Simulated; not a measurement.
# What PBE and CCSD(T) cost for CH4S2

CH4S2 has 7 atoms, and is taken here as neutral and with spin multiplicity 1. A run at the CCSD(T)/def2-TZVPP level (171 basis functions) took 9.0 s, on 2 threads of an Intel Xeon 6975P-C (Granite Rapids). Every run below took under ten seconds.

Neighbour distances: C–S 1.61 to 1.72 Å, S–H 1.35 Å, C–H 1.09 Å, H–H 0.75 Å. No bond of normal length joins CH2S2 and H2, which come within 2.44 Å. Single points, computed with an electronic-structure code. Settings: def2-TZVPP (171 functions). Each run used 2 threads of an Intel Xeon 6975P-C (Granite Rapids).

| Method | Energy (hartree) | Correlation energy (hartree) | HOMO–LUMO gap (eV) | Wall time | Notes |
| --- | --- | --- | --- | --- | --- |
| PBE-D4 | −836.49515 | – | – | 0.80 s |  |
| r²SCAN-D4 | −836.80678 | – | – | 1.4 s |  |
| B3LYP-D4 | −836.93558 | – | – | 1.1 s |  |
| PBE0-D4 | −836.55774 | – | 4.48 | 1.1 s |  |
| ωB97M-V | −836.81005 | – | – | 2.8 s |  |
| CCSD(T) | −835.85019 | −0.61320 | – | 9.0 s | 11 frozen orbitals |

At the same numerical settings on the same kind of machine, ωB97M-V took about 2.0 times as long as r²SCAN-D4, and CCSD(T) about 6.7 times.

The CCSD(T) run was launched with `dft run in.yaml --threads 2 --pin off --events-out ev --progress --plain --max-ram 4352MiB`.

Each time is the wall time of a single run on a shared host, where other jobs can slow it. The times of the program are those of a development build of December 2026. Unless noted, its times include a search for a lower state from other starts. Results belong to these settings; their convergence is not shown here.
